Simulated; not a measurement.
Sn3F5: results and run times by method

Sn3F5 has 8 atoms, and is taken here as neutral and with spin multiplicity 2. A run at the PBE0-D4/def2-TZVP level (305 basis functions) needed 17 s, on 4 threads of an Intel Xeon Platinum 8375C (Ice Lake), building on an earlier run. Every run below took under a minute.

Neighbour distances: Sn–Sn 3.04 Å, Sn–F 1.96 to 2.22 Å. Single points, computed with an electronic-structure code. Settings: def2-TZVP (305 functions); unrestricted; no search from other starts; core potential; started from an earlier run. Each run used 4 threads of an Intel Xeon Platinum 8375C (Ice Lake).

Method     Energy (hartree)  Dipole (D)  Wall time  Notes
PBE-D4     −1142.18840       3.19        6.5 s      also forces
r²SCAN-D4  −1142.68703       –           12 s
PBE0-D4    −1142.17869       –           17 s

No ratio to PBE-D4 is drawn for r²SCAN-D4 or PBE0-D4, since the runs differ in settings.

The PBE0-D4 run was launched with:
    dft run in.yaml --threads 4 --pin off --events-out ev --progress --plain --max-ram 6963MiB

Times are wall-clock times, each measured once on a shared host, where other jobs can slow it. The program was a development build of December 2026, and later builds may differ in speed. The results hold for the settings shown, and need not be converged.
